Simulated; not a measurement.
# What LDA and CCSD(T) cost for CH7FOSSi2

CH7FOSSi2 (SMILES CO[SiH2]S[SiH2]F) has 13 atoms, and is taken here as neutral and with spin multiplicity 1. A run at the CCSD(T)/def2-TZVPP level (317 basis functions) finished in 7.5 s, on one NVIDIA H100 GPU and 2 threads of an AMD EPYC 7R13 (Zen 3). Every run below took under ten seconds.

Neighbour distances include: Si–S 2.11 to 2.15 Å, Si–F 1.60 Å, Si–O 1.63 Å, C–O 1.41 Å. Single points, computed with an electronic-structure code. Hardware for each run: one NVIDIA H100 GPU and 2 threads of an AMD EPYC 7R13 (Zen 3).

| Method | Basis | Energy (hartree) | Correlation energy (hartree) | HOMO–LUMO gap (eV) | Dipole (D) | Wall time | Notes |
| --- | --- | --- | --- | --- | --- | --- | --- |
| LDA | def2-TZVPP (317 functions) | −1189.57546 | – | 5.77 | – | 1.8 s |  |
| revPBE-D4 | def2-TZVPP (317 functions) | −1194.59962 | – | 5.97 | – | 2.0 s |  |
| B97M-V | def2-TZVPP (317 functions) | −1194.53624 | – | 6.55 | – | 2.7 s |  |
| r²SCAN-D4 | def2-TZVPP (317 functions) | −1194.66442 | – | 6.58 | 0.77 | 2.3 s | also forces |
| HSE06-D4 | def2-TZVPP (317 functions) | −1194.21039 | – | 7.24 | – | 2.3 s |  |
| PBE0-D4 | def2-TZVPP (317 functions) | −1194.24166 | – | 8.02 | – | 2.4 s |  |
| ωB97X-V | def2-TZVPP (317 functions) | −1194.62273 | – | 12.41 | – | 4.6 s |  |
| PBE-QIDH | def2-TZVPP (317 functions) | −1193.95482 | – | – | – | 2.2 s | 18 frozen orbitals |
| MP2 | def2-QZVPP (591 functions) | −1193.14587 | −1.16980 | – | – | 3.4 s | 18 frozen orbitals |
| RPA@PBE | def2-TZVPP (317 functions) | −1193.63702 | −1.78652 | – | – | 2.7 s | 18 frozen orbitals |
| CCSD(T) | def2-TZVPP (317 functions) | −1193.11356 | −1.17774 | – | – | 7.5 s | 18 frozen orbitals |

No ratio to LDA/def2-TZVPP is drawn for the higher levels, because of different settings or a GPU on a shared host.

The CCSD(T)/def2-TZVPP run was launched with `dft run in.yaml --threads 2 --pin off --events-out ev --progress --plain --max-ram 20480MiB --backend cuda --devices 0, --max-vram 18GiB`.

Times are wall-clock times, each measured once on a shared host, where other jobs can slow it. Other jobs may have used the GPU too. The program was a development build of December 2026, and later builds may differ in speed. Unless noted, its times include a search for a lower state from other starts. Results belong to these settings; their convergence is not shown here.
